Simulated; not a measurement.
# Timings for C6H17NW: PBE and PBE0

C6H17NW has 25 atoms, and is taken here with a charge of +1 and with spin multiplicity 2. A run at the PBE0-D4/def2-TZVP level (359 basis functions) needed 9.5 s, on one NVIDIA H100 GPU and 2 threads of an AMD EPYC 7R13 (Zen 3), building on an earlier run. Every run below took under ten seconds.

Neighbour distances include: W–N 1.70 Å, W–C 2.08 Å, C–N 1.43 Å, C–C 1.52 Å. No bond of normal length joins C5H14NW and CH3, which come within 2.43 Å. Single points, computed with an electronic-structure code. Settings: def2-TZVP (359 functions); unrestricted; no search from other starts; core potential; started from an earlier run. Each one ran with one NVIDIA H100 GPU and 2 threads of an AMD EPYC 7R13 (Zen 3).
- PBE-D4: 7.0 s; energy −360.20480 hartree
- PBE0-D4: 9.5 s; energy −360.18313 hartree

No cost ratio is given, because of a start from an earlier run.

The PBE0-D4 run was launched with `dft run in.yaml --threads 2 --pin off --events-out ev --progress --plain --max-ram 22528MiB --backend cuda --devices 0, --max-vram 18GiB`.

Times are wall-clock times, each measured once on a shared host, where other jobs can slow it. Other jobs may have used the GPU too. The times of the program are those of a development build of December 2026. The results hold for the settings shown, and need not be converged.
